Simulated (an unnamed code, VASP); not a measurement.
# What r²SCAN cost for MgSnP2

The system is a crystal of composition MgSnP2. A relaxation of cell and atoms at the r²SCAN+rVV10 level (8 atoms, 6×6×6 k mesh) needed 65 min in VASP, with 1 MPI rank on an Intel Xeon (Emerald Rapids).

Starting cell: 8 atoms, space group I4_1/amd, edges of 6.610 Å, angles of 131.9°, 131.9° and 70.4°, 19.60 Å³ per atom. Relaxation of cell and atoms, computed with VASP 6.6.1. Settings: plane waves to 660 eV with PAW (Mg, P, Sn_d); a 6×6×6 k mesh; no spin polarisation. r²SCAN+rVV10 took 65 min with 1 MPI rank on an Intel Xeon (Emerald Rapids). Result: relaxed volume 19.68 Å³/atom, no gap.

The time of r²SCAN+rVV10 includes a first relaxation with PBE, which took 6.0 min.

Starting cell: 8 atoms, edges of 6.667, 6.525 and 6.644 Å, angles of 132.2°, 132.3° and 70.3°, 19.33 Å³ per atom. Relaxation of cell and atoms, computed with the unnamed code. Further output: fields on a grid. Settings: plane waves to 420 eV with PAW; a 4×4×4 k mesh; no spin polarisation; PBEsol. Result: relaxed volume 19.64 Å³/atom, no gap.

Each step of the r²SCAN+rVV10 run was launched with `mpirun -np 1 vasp_std > vasp.out`.

Each time is the wall time of a single run on a shared host, where other jobs can slow it. The unnamed code was a development build of December 2026. Results belong to these settings; their convergence is not shown here.
